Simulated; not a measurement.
The cost of calculations on C16H10

C16H10 (SMILES C1=Cc2cc3cc4cccc4ccc3c2=C1) has 26 atoms, and is taken here as neutral and with spin multiplicity 1. A run at the MP2/def2-SVP level (274 basis functions) took 25 s, on 4 threads of an Arm Neoverse V2, building on an earlier run. Every run below took under five minutes.

Neighbour distances: C–C 1.38 to 1.48 Å, C–H 1.10 Å. Single points, run with an electronic-structure code. Settings: no search from other starts. Hardware for each run: 4 threads of an Arm Neoverse V2.

Method     Basis                      Energy (hartree)  Correlation energy (hartree)  HOMO–LUMO gap (eV)  Dipole (D)  Wall time  Notes
PBE-D4     def2-SVP (274 functions)   −614.47262        –                             1.12                –           6.0 s      started from an earlier run
r²SCAN-D4  def2-TZVP (556 functions)  −615.51363        –                             1.23                0.36        32 s       started from an earlier run; also forces
HF         def2-SVPD (400 functions)  −611.16340        –                             –                   –           15 s
PBE0-D4    def2-SVP (274 functions)   −614.51090        –                             2.42                –           11 s       started from an earlier run
PBE0-DH    6-31++G** (348 functions)  −614.89744        –                             –                   –           2.8 min    16 frozen orbitals; also forces
MP2        def2-SVP (274 functions)   −613.22647        −2.07672                      –                   –           25 s       16 frozen orbitals; started from an earlier run

No ratio to PBE-D4/def2-SVP is drawn for the higher levels, because of different settings or a start from an earlier run.

The MP2/def2-SVP run was launched with:
    dft run in.yaml --threads 4 --pin off --events-out ev --progress --plain --max-ram 6963MiB

Each time is the wall time of a single run on a shared host, where other jobs can slow it. The program was a development build of December 2026, and later builds may differ in speed. Results belong to these settings; their convergence is not shown here.
